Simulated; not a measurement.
# WH2O2Cl2F2 at 2 levels of theory: results, times and hardware

WH2O2Cl2F2 has 9 atoms, and is taken here as neutral and with spin multiplicity 3, which need not be its ground state. A run at the PBE0/def2-SVPD level (197 basis functions) needed 39 s, on 2 threads of an Arm Neoverse V1. Every run below took under a minute.

Neighbour distances include: W–Cl 2.33 Å, W–F 1.89 to 2.52 Å, W–O 1.67 to 1.85 Å, F–H 0.93 Å. Single point, computed with an electronic-structure code. Settings: def2-SVPD (197 functions); unrestricted; core potential. PBE0 took 39 s on 2 threads of an Arm Neoverse V1. Result: energy −1337.76544 hartree.

Another geometry was used too. Neighbour distances include: W–Cl 2.31 to 2.32 Å, W–F 1.89 to 2.55 Å, W–O 1.67 to 1.81 Å, F–H 0.95 Å. Single point, computed with an electronic-structure code. Settings: def2-SVP (134 functions); unrestricted; no search from other starts; core potential. r²SCAN-D4 took 9.9 s on 2 threads of an Arm Neoverse V1. Result: energy −1338.22189 hartree.

The PBE0/def2-SVPD run was launched with `dft run input.yaml --threads 2 --pin off --max-ram 6090MiB --events-out events.jsonl --progress --plain --runs-dir runs`.

Times are wall-clock times, each measured once on a shared host, where other jobs can slow it. The program was a development build of December 2026, and later builds may differ in speed. Unless noted, its times include a search for a lower state from other starts. The results hold for the settings shown, and need not be converged.
